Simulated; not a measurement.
# How long does r²SCAN take for C3H5AlZn?

C3H5AlZn has 10 atoms, and is taken here as neutral and with spin multiplicity 1. A run at the r²SCAN-D4/def2-SVP level (116 basis functions) took 3.3 s, on 2 threads of an Intel Xeon at 2.5 GHz (Skylake/Cascade Lake).

Neighbour distances include: Zn–C 2.37 Å, Al–C 1.93 Å, C–C 1.24 to 1.47 Å, Al–H 1.55 to 1.56 Å. Single points, run with an electronic-structure code. Hardware for each run: 2 threads of an Intel Xeon at 2.5 GHz (Skylake/Cascade Lake).
- r²SCAN-D4 (def2-SVP, 116 functions; no search from other starts): 3.3 s; energy −2138.52062 hartree, HOMO–LUMO gap 2.34 eV
- HF (STO-3G, 47 functions): 6.3 s; energy −2111.23892 hartree

No ratio is drawn from the two times, since the runs differ in settings.

The r²SCAN-D4/def2-SVP run was launched with `dft run input.yaml --threads 2 --pin off --max-ram 4350MiB --events-out events.jsonl --progress --plain --runs-dir runs`.

Times are wall-clock times, each measured once on a shared host, where other jobs can slow it. The times of the program are those of a development build of December 2026. Unless noted, its times include a search for a lower state from other starts. The results hold for the settings shown, and need not be converged.
